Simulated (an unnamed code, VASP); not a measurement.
# What G₀W₀@PBE cost for CrCuO2

The system is a crystal of composition CrCuO2. A run at the G₀W₀@PBE level (4 atoms, 3×3×3 k mesh) needed 3.9 min in VASP, with 4 MPI ranks on an Intel Xeon 6975P-C (Granite Rapids).

Cell: 4 atoms, space group R-3m, edges of 5.953 Å, angles of 28.9°, 10.91 Å³ per atom. Single points with populations, computed with VASP 6.6.1. Settings: spin-polarised.

| Method | Basis | k mesh | Gap (eV) | Pressure (GPa) | Largest force (eV/Å) | Net moment (μB) | Wall time | Hardware | Notes |
| --- | --- | --- | --- | --- | --- | --- | --- | --- | --- |
| PBE+U | PAW (Cr_pv, Cu, O), 600 eV | 5×5×5 | 2.33 | 8.6 | 0.451 | 3.00 | 2.8 min | 1 MPI rank, Intel Xeon Platinum 8259CL (Cascade Lake) | U = 3.7 eV on Cr, 4 eV on Cu; also forces and stress |
| r²SCAN | PAW (Cr_pv, Cu, O), 660 eV | 6×6×6 | 1.40 | 0.4 | 0.043 | 3.00 | 43 min | 1 MPI rank, Intel Xeon Platinum 8259CL (Cascade Lake) | also forces and stress |
| G₀W₀@HSE06 | PAW (Cr_sv_GW, Cu_GW, O_GW), 500 eV | 3×3×3 | 3.54 | – | – | – | 36 min | 4 MPI ranks, Intel Xeon 6975P-C (Granite Rapids) | 136 bands; screening to 130 eV; PRECFOCK = Fast |
| G₀W₀@PBE | PAW (Cr_sv_GW, Cu_GW, O_GW), 500 eV | 3×3×3 | 2.40 | – | – | – | 3.9 min | 4 MPI ranks, Intel Xeon 6975P-C (Granite Rapids) | 136 bands; screening to 130 eV; PRECFOCK = Fast |

No ratio to PBE+U is drawn for r²SCAN, G₀W₀@HSE06 or G₀W₀@PBE, since the runs differ in hardware or settings. The 3.54 eV of G₀W₀@HSE06 is a quasiparticle gap; its starting point has 3.21 eV. The time of r²SCAN includes a first step with PBE, which took 10 min. Of the 3.9 min for G₀W₀@PBE, the GW step itself took 93 s.

The cell is the same as above. Single points with forces, stress and bands on a path, computed with the unnamed code. Settings: spin-polarised.

| Method | Basis | k mesh | Gap (eV) | Pressure (GPa) | Largest force (eV/Å) | Net moment (μB) | Hardware | Notes |
| --- | --- | --- | --- | --- | --- | --- | --- | --- |
| PBE | PAW, 420 eV | 10×10×10 | 1.11 | 4.1 | 0.026 | 3.00 | 1 thread, Intel Xeon at 2.3 GHz | also band characters |
| r²SCAN | PAW, 500 eV | 10×10×10 | 1.72 | −0.4 | 0.058 | 3.00 | 2 threads, AMD EPYC (Zen 3) | also fields on a grid and band characters |
| PBEsol0 | PAW, 420 eV | 6×6×6 | 3.77 | −5.3 | 0.207 | 3.00 | 2 threads, Arm Neoverse V1 | also fields on a grid |

No ratio to PBE is drawn for r²SCAN or PBEsol0, since the runs differ in hardware and settings.

The starting cell is the same as above. Relaxations of cell and atoms, run with the unnamed code. Settings: spin-polarised.

| Method | Basis | k mesh | Relaxed volume (Å³/atom) | Gap (eV) | Net moment (μB) | Hardware | Notes |
| --- | --- | --- | --- | --- | --- | --- | --- |
| PBE-D3(BJ) | PAW, 420 eV | 10×10×10 | 10.95 | 1.11 | 3.00 | 2 threads, AMD EPYC (Zen 3) |  |
| r²SCAN | PAW, 500 eV | 12×12×12 | 10.91 | 1.72 | 3.00 | 1 thread, Arm Neoverse V1 | also populations |

Each step of the G₀W₀@PBE run was launched with `mpirun -np 4 vasp_std > vasp.out`.

Each time is the wall time of a single run on a host shared with other jobs, which makes it rough. Gaps are read on the k mesh, which can miss the band edges. The 3×3×3 mesh is coarse, and a denser one would cost more. Some runs may not have reached the lowest state. Results belong to these settings; their convergence is not shown here.
